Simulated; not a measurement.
# La8InGa7O24: results and run times by method

The system is a supercell of composition La8InGa7O24. A run at the HSE06 level (40 atoms, 1×1×1 shifted k mesh) took 39 s, on 8 threads of an AMD EPYC 9R45 (Zen 5). Every run below took under a minute.

Cell: 40 atoms, edges of 7.729 Å, angles of 90°, 11.54 Å³ per atom. Single point with forces, populations and analysis of states, computed with an electronic-structure code. Settings: plane waves to 420 eV with PAW; a 1×1×1 shifted k mesh; no spin polarisation; symmetry off. HSE06 took 39 s on 8 threads of an AMD EPYC 9R45 (Zen 5). Result: gap 6.83 eV, largest force 0.096 eV/Å.

Starting cell: 40 atoms, edges of 7.729 Å, angles of 90°, 11.54 Å³ per atom. Its atoms' positions may differ from those above. Relaxation of the atoms, run with an electronic-structure code. Further output: populations. Settings: plane waves to 420 eV with PAW; a 1×1×1 shifted k mesh; no spin polarisation; symmetry off. PBEsol took 14 s on 8 threads of an AMD EPYC 9R45 (Zen 5). Result: gap 4.84 eV.

The HSE06 run was launched with `dft run in.yaml --threads 8 --pin off --max-ram 13300MiB --runs-dir r --events-out ev --progress --plain`.

Times are wall-clock times, each measured once on a shared host, where other jobs can slow it. The times of the program are those of a development build of December 2026. Gaps lie between the cell's highest filled and lowest empty level on the k mesh. The 1×1×1 mesh is coarse, and a denser one would cost more. Results belong to these settings; their convergence is not shown here.
